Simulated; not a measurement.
# The cost of calculations on B2NClF

B2NClF (SMILES F[B]N=BCl) has 5 atoms, and is taken here as neutral and with spin multiplicity 2. A run at the MP2/def2-TZVPP level (166 basis functions) finished in 6.0 s, on 2 threads of an Intel Xeon Platinum 8259CL (Cascade Lake). Every run below took under ten seconds.

Neighbour distances: B–Cl 1.69 Å, B–F 1.32 Å, B–N 1.26 to 1.39 Å. Single points, computed with an electronic-structure code. Settings: unrestricted. Each one ran with 2 threads of an Intel Xeon Platinum 8259CL (Cascade Lake).

| Method | Basis | Energy (hartree) | Correlation energy (hartree) | Dipole (D) | Wall time | Notes |
| --- | --- | --- | --- | --- | --- | --- |
| PBE0 | def2-TZVPD (197 functions) | −664.28227 | – | 2.89 | 8.1 s | also forces |
| MP2 | def2-TZVPP (166 functions) | −663.72324 | −0.78017 | – | 6.0 s | 9 frozen orbitals |
| CCSD(T) | def2-SVP (74 functions) | −663.18773 | −0.64451 | – | 6.6 s | 9 frozen orbitals |

No ratio to PBE0/def2-TZVPD is drawn for MP2/def2-TZVPP or CCSD(T)/def2-SVP, since the runs differ in settings.

Another geometry was used too. Neighbour distances: B–Cl 1.64 Å, B–F 1.32 Å, B–N 1.27 to 1.36 Å. Single point, computed with an electronic-structure code. Settings: def2-SVP (74 functions); unrestricted; no search from other starts. r²SCAN-D4 took 2.2 s on 2 threads of an Intel Xeon Platinum 8259CL (Cascade Lake). Result: energy −664.13498 hartree.

The MP2/def2-TZVPP run was launched with `dft run input.yaml --threads 2 --pin off --max-ram 4350MiB --events-out events.jsonl --progress --plain --runs-dir runs`.

Each time is the wall time of a single run on a shared host, where other jobs can slow it. The times of the program are those of a development build of December 2026. Unless noted, its times include a search for a lower state from other starts. The results hold for the settings shown, and need not be converged.
